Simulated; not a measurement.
# The cost of calculations on C2H6AlLiO

C2H6AlLiO (SMILES [Li][O][AlH][CH2]C) has 11 atoms, and is taken here as neutral and with spin multiplicity 1. A run at the CCSD(T)/def2-SVP level (99 basis functions) needed 6.6 s, on 2 threads of an Arm Neoverse V1. Every run below took under ten seconds.

Neighbour distances include: Al–O 1.68 Å, Al–C 1.98 Å, C–C 1.53 Å, Li–O 1.61 Å. Single points, computed with an electronic-structure code. Hardware for each run: 2 threads of an Arm Neoverse V1.

| Method | Basis | Energy (hartree) | Correlation energy (hartree) | HOMO–LUMO gap (eV) | Dipole (D) | Wall time | Notes |
| --- | --- | --- | --- | --- | --- | --- | --- |
| PBE0 | def2-TZVPD (228 functions) | −404.83889 | – | 5.07 | 6.39 | 8.7 s | also forces |
| MP2 | def2-TZVPP (238 functions) | −404.33785 | −0.72249 | – | – | 5.7 s | 8 frozen orbitals |
| CCSD(T) | def2-SVP (99 functions) | −403.95860 | −0.61217 | – | – | 6.6 s | 8 frozen orbitals |

No ratio to PBE0/def2-TZVPD is drawn for MP2/def2-TZVPP or CCSD(T)/def2-SVP, since the runs differ in settings.

Another geometry was used too. Neighbour distances include: Al–O 1.64 Å, Al–C 2.02 Å, C–C 1.53 Å, Li–O 1.59 Å. Single point, computed with an electronic-structure code. Settings: def2-SVP (99 functions); no search from other starts. r²SCAN-D4 took 1.8 s on 2 threads of an Arm Neoverse V1. Result: energy −404.76159 hartree.

The CCSD(T)/def2-SVP run was launched with `dft run input.yaml --threads 2 --pin off --max-ram 4350MiB --events-out events.jsonl --progress --plain --runs-dir runs`.

Times are wall-clock times, each measured once on a host shared with other jobs, which makes it rough. The times of the program are those of a development build of December 2026. Unless noted, its times include a search for a lower state from other starts. The results hold for the settings shown, and need not be converged.
